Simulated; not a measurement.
# AlGeH5O2 at 2 levels of theory: results, times and hardware

AlGeH5O2 has 9 atoms, and is taken here as neutral and with spin multiplicity 1. A run at the r²SCAN-D4/def2-SVP level (103 basis functions) finished in 1.4 s, on 2 threads of an Intel Xeon at 2.7 GHz.

Neighbour distances: Ge–O 1.69 Å, Al–O 1.74 to 1.87 Å, Al–H 1.54 Å, O–H 0.96 to 1.00 Å. No bond of normal length joins AlGeH4O2 and H, which come within 1.62 Å. Single points, run with an electronic-structure code. Each one ran with 2 threads of an Intel Xeon at 2.7 GHz.
- r²SCAN-D4 (def2-SVP, 103 functions; no search from other starts): 1.4 s; energy −2472.37637 hartree
- HF (STO-3G, 42 functions): 0.26 s; energy −2441.35024 hartree

No cost ratio is given, since the runs differ in settings.

The r²SCAN-D4/def2-SVP run was launched with `dft run input.yaml --threads 2 --pin off --max-ram 4350MiB --events-out events.jsonl --progress --plain --runs-dir runs`.

Times are wall-clock times, each measured once on a shared host, where other jobs can slow it. The times of the program are those of a development build of December 2026. Unless noted, its times include a search for a lower state from other starts. The results hold for the settings shown, and need not be converged.
